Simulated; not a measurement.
# GeSi2H5F: results and run times by method

GeSi2H5F (SMILES [F][Ge](=[SiH2])[SiH3]) has 9 atoms, and is taken here as neutral and with spin multiplicity 1. A run at the r²SCAN-D4/def2-SVP level (107 basis functions) finished in 2.6 s, on 2 threads of an Intel Xeon Platinum 8259CL (Cascade Lake). Every run below took under ten seconds.

Neighbour distances: Ge–Si 2.37 to 2.48 Å, Ge–F 1.88 Å, Si–H 1.47 to 1.48 Å. Single points, computed with an electronic-structure code. Each one ran with 2 threads of an Intel Xeon Platinum 8259CL (Cascade Lake).

| Method | Basis | Energy (hartree) | HOMO–LUMO gap (eV) | Wall time | Notes |
| --- | --- | --- | --- | --- | --- |
| r²SCAN-D4 | def2-SVP (107 functions) | −2758.17783 | 2.32 | 2.6 s | no search from other starts |
| HF | STO-3G (46 functions) | −2723.80929 | – | 0.52 s |  |

No cost ratio is given, since the runs differ in settings.

The r²SCAN-D4/def2-SVP run was launched with `dft run input.yaml --threads 2 --pin off --max-ram 4350MiB --events-out events.jsonl --progress --plain --runs-dir runs`.

Each time is the wall time of a single run on a host shared with other jobs, which makes it rough. The program was a development build of December 2026, and later builds may differ in speed. Unless noted, its times include a search for a lower state from other starts. The results hold for the settings shown, and need not be converged.
